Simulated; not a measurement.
# SiH3SO: results and run times by method

SiH3SO (SMILES [O-]S[SiH3]) has 6 atoms, and is taken here with a charge of −1 and with spin multiplicity 1. A run at the CCSD(T)/def2-TZVPPD level (190 basis functions) needed 31 s, on 2 threads of an Intel Xeon Platinum 8175M (Skylake).

Neighbour distances: Si–S 2.11 Å, S–O 1.57 Å, Si–H 1.50 to 1.51 Å. Single points, computed with an electronic-structure code. Settings: def2-TZVPPD (190 functions). Hardware for each run: 2 threads of an Intel Xeon Platinum 8175M (Skylake).
- PBE-D4: 3.2 s; energy −764.40028 hartree
- r²SCAN-D4: 4.9 s; energy −764.70147 hartree
- B3LYP-D4: 5.5 s; energy −764.84286 hartree
- PBE0-D4: 4.9 s; energy −764.45064 hartree, HOMO–LUMO gap 3.80 eV
- ωB97M-V: 14 s; energy −764.71778 hartree
- CCSD(T) (11 frozen orbitals): 31 s; energy −763.73884 hartree, correlation energy −0.62160 hartree

On like hardware and at like settings, r²SCAN-D4 took about 1.5 times as long as PBE-D4, ωB97M-V about 4.4 times and CCSD(T) about 9.8 times. The highest filled level lies above zero in at least one run, where the extra charge is then held only by the finite basis.

The CCSD(T) run was launched with `dft run in.yaml --threads 2 --pin off --events-out ev --progress --plain --max-ram 4352MiB`.

Each time is the wall time of a single run on a shared host, where other jobs can slow it. The times of the program are those of a development build of December 2026. Unless noted, its times include a search for a lower state from other starts. The results hold for the settings shown, and need not be converged.
